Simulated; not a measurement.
# Mo2Se3 at 2 levels of theory: results, times and hardware

The system is a crystal of composition Mo2Se3. A run at the r²SCAN level (10 atoms, 6×6×6 k mesh) took 34 s, on 1 thread of an Intel Xeon 6975P-C (Granite Rapids). Every run below took under five minutes.

Starting cell: 10 atoms, space group R-3c, edges of 6.923 Å, angles of 53.5°, 19.89 Å³ per atom. Relaxation of cell and atoms, computed with an electronic-structure code. Settings: plane waves to 420 eV with PAW; a 6×6×6 k mesh; no spin polarisation. PBE took 2.4 min on 1 thread of an Intel Xeon 6975P-C (Granite Rapids). Result: relaxed volume 19.53 Å³/atom, no gap.

Another cell: 10 atoms, space group R-3c, edges of 7.101 Å, angles of 50.3°, 19.53 Å³ per atom. Single point with forces and stress, run with an electronic-structure code. Settings: plane waves to 500 eV with PAW; a 6×6×6 k mesh; no spin polarisation. r²SCAN took 34 s on 1 thread of an Intel Xeon 6975P-C (Granite Rapids). Result: no gap, pressure −1.5 GPa, largest force 0.088 eV/Å.

The r²SCAN run was launched with `dft run input.yaml --threads 1 --pin off --max-ram 2560MiB --backend cpu --events-out ev --progress --plain --runs-dir out`.

Times are wall-clock times, each measured once on a shared host, where other jobs can slow it. The program was a development build of December 2026, and later builds may differ in speed. Results belong to these settings; their convergence is not shown here.
